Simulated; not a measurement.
# C5H4FNO at 3 levels of theory: results, times and hardware

C5H4FNO (SMILES O=Cn1ccc(F)c1) has 12 atoms, and is taken here as neutral and with spin multiplicity 1. A run at the CCSD(T)/def2-SVP level (132 basis functions) finished in 64 s, on 2 threads of an Arm Neoverse V1.

Neighbour distances include: C–F 1.33 Å, C–O 1.20 Å, C–N 1.39 to 1.40 Å, C–C 1.37 to 1.43 Å. Single points, run with an electronic-structure code. Each run used 2 threads of an Arm Neoverse V1.

| Method | Basis | Energy (hartree) | Correlation energy (hartree) | Wall time | Notes |
| --- | --- | --- | --- | --- | --- |
| MP2 | def2-TZVPP (304 functions) | −422.01300 | −1.45504 | 18 s | 8 frozen orbitals |
| CCSD(T) | def2-SVP (132 functions) | −421.31378 | −1.24468 | 64 s | 8 frozen orbitals |

No cost ratio is given, since the runs differ in settings.

Another geometry was used too. Neighbour distances include: C–F 1.34 Å, C–O 1.20 Å, C–N 1.38 Å, C–C 1.36 to 1.42 Å. Single point, computed with an electronic-structure code. Settings: def2-SVP (132 functions); no search from other starts. r²SCAN-D4 took 3.3 s on 2 threads of an Arm Neoverse V1. Result: energy −422.20221 hartree, HOMO–LUMO gap 3.92 eV.

The CCSD(T)/def2-SVP run was launched with `dft run input.yaml --threads 2 --pin off --max-ram 5220MiB --events-out events.jsonl --progress --plain --runs-dir runs`.

Times are wall-clock times, each measured once on a shared host, where other jobs can slow it. The times of the program are those of a development build of December 2026. Unless noted, its times include a search for a lower state from other starts. Results belong to these settings; their convergence is not shown here.
